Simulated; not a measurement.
# C2H2KLi at 3 levels of theory: results, times and hardware

C2H2KLi has 6 atoms, and is taken here as neutral and with spin multiplicity 1. A run at the CCSD(T)/def2-TZVPP level (142 basis functions) finished in 30 s, on 1 thread of an Arm Neoverse V1. Every run below took under a minute.

Neighbour distances include: K–C 2.83 to 3.26 Å, K–Li 3.02 Å, C–C 1.25 Å, Li–C 2.01 Å. Single points, computed with an electronic-structure code. Each one ran with 1 thread of an Arm Neoverse V1.
- PBE0 (def2-TZVPD, 145 functions; also forces): 6.9 s; energy −684.54501 hartree, HOMO–LUMO gap 4.65 eV, dipole 5.25 D
- CCSD(T) (def2-TZVPP, 142 functions; 7 frozen orbitals): 30 s; energy −684.07112 hartree, correlation energy −0.58342 hartree

No cost ratio is given, since the runs differ in settings.

Another geometry was used too. Neighbour distances include: K–C 2.69 to 3.14 Å, K–Li 2.87 Å, C–C 1.21 Å, Li–C 2.07 Å. Single point, run with an electronic-structure code. Settings: def2-SVP (71 functions); no search from other starts. r²SCAN-D4 took 2.3 s on 1 thread of an Arm Neoverse V1. Result: energy −684.56193 hartree.

The CCSD(T)/def2-TZVPP run was launched with `dft run input.yaml --threads 1 --pin off --max-ram 2610MiB --events-out events.jsonl --progress --plain --runs-dir runs`.

Each time is the wall time of a single run on a shared host, where other jobs can slow it. The program was a development build of December 2026, and later builds may differ in speed. Unless noted, its times include a search for a lower state from other starts. The results hold for the settings shown, and need not be converged.
